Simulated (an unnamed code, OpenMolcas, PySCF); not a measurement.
# C3H11AlO: results and run times by method

C3H11AlO (SMILES [CH3][Al-]([CH3])([CH3])[OH2+]) has 16 atoms, and is taken here as neutral and with spin multiplicity 1. A run at the CCSD(T)/def2-TZVPP level (320 basis functions) finished in 70 s in the unnamed code, on 8 threads of an AMD EPYC 9B45 (Zen 5).

Neighbour distances: Al–O 2.06 Å, Al–C 1.97 to 1.98 Å, O–H 0.96 Å, C–H 1.10 Å. Single points, run with the unnamed code. Each one ran with 8 threads of an AMD EPYC 9B45 (Zen 5).

| Method | Basis | Energy (hartree) | Correlation energy (hartree) | HOMO–LUMO gap (eV) | Dipole (D) | Wall time | Notes |
| --- | --- | --- | --- | --- | --- | --- | --- |
| BLYP-D4 | def2-TZVPP (320 functions) | −438.65127 | – | 4.21 | – | 0.70 s |  |
| revPBE-D4 | def2-TZVPP (320 functions) | −438.63424 | – | 4.42 | – | 0.70 s |  |
| B97M-V | def2-TZVPP (320 functions) | −438.64859 | – | 4.96 | – | 2.0 s |  |
| r²SCAN-D4 | def2-TZVPP (320 functions) | −438.58666 | – | 5.33 | 3.96 | 1.2 s | also forces |
| BHLYP-D4 | def2-TZVPP (320 functions) | −438.62025 | – | 8.36 | – | 1.1 s |  |
| HSE06-D4 | def2-TZVPP (320 functions) | −438.36548 | – | 5.78 | – | 1.1 s |  |
| PBE0-D4 | def2-TZVPP (320 functions) | −438.38390 | – | 6.56 | – | 1.0 s |  |
| B2PLYP | def2-TZVPP (320 functions) | −438.43746 | – | – | – | 1.7 s | 9 frozen orbitals |
| MP2 | def2-QZVPP (628 functions) | −437.88348 | −0.95228 | – | – | 12 s | 9 frozen orbitals |
| RPA@PBE | def2-TZVPP (320 functions) | −438.36656 | −1.50133 | – | – | 1.8 s | 9 frozen orbitals |
| CCSD(T) | def2-TZVPP (320 functions) | −437.89542 | −0.98099 | – | – | 70 s | 9 frozen orbitals |

With matching settings and hardware, B2PLYP/def2-TZVPP took about 0.85 times as long as B97M-V/def2-TZVPP, RPA@PBE/def2-TZVPP about 0.88 times and CCSD(T)/def2-TZVPP about 35 times. A ratio under one can come from fewer iterations or a quieter host. No ratio to B97M-V/def2-TZVPP is drawn for MP2/def2-QZVPP, since the runs differ in settings.

Neighbour distances: Al–O 2.06 Å, Al–C 1.97 to 1.98 Å, O–H 0.96 Å, C–H 1.10 Å. Single points, computed with PySCF 2.14.0. Settings: 6-31G* (96 functions). Each run used 1 thread of an Intel Xeon at 2.5 GHz (Skylake/Cascade Lake).

| Method | Energy (hartree) | Correlation energy (hartree) | HOMO–LUMO gap (eV) | Dipole (D) | Notes |
| --- | --- | --- | --- | --- | --- |
| PBE | −438.18398 | – | 4.72 | 4.05 |  |
| r²SCAN | −438.44468 | – | 5.68 | 4.14 |  |
| B3LYP | −438.62246 | – | 6.39 | 4.12 |  |
| B2PLYP | −438.22681 | – | – | – | 9 frozen orbitals |
| CCSD(T) | −437.50360 | −0.71483 | – | – | 9 frozen orbitals |

The geometry is the same as just above. Single points, computed with OpenMolcas 26.06. Settings: 6-31G* (96 functions). Each run used 1 thread of an AMD EPYC 7R43 (Zen 3).

| Method | Energy (hartree) | Correlation energy (hartree) | HOMO–LUMO gap (eV) | Dipole (D) | Notes |
| --- | --- | --- | --- | --- | --- |
| PBE | −438.18398 | – | 4.72 | 4.05 | also forces |
| r²SCAN | −438.44468 | – | 5.68 | 4.14 | also forces |
| HF | −436.78876 | – | 13.51 | 4.27 | also forces |
| PBE0 | −438.24534 | – | 7.05 | 4.11 | also forces |
| B2PLYP | −438.22681 | – | – | – | 9 frozen orbitals |
| MP2 | −437.42555 | −0.63679 | – | – | 9 frozen orbitals |
| CCSD(T) | −437.50360 | −0.71483 | – | – | 9 frozen orbitals; Cholesky decomposition |

The CCSD(T)/def2-TZVPP run was launched with `dft run in.yaml --threads 8 --pin off --events-out ev --progress --plain --max-ram 18278MiB`.

Times are wall-clock times, each measured once on a shared host, where other jobs can slow it. The times of the unnamed code are those of a development build of December 2026. Unless noted, its times include a search for a lower state from other starts. Results belong to these settings; their convergence is not shown here.
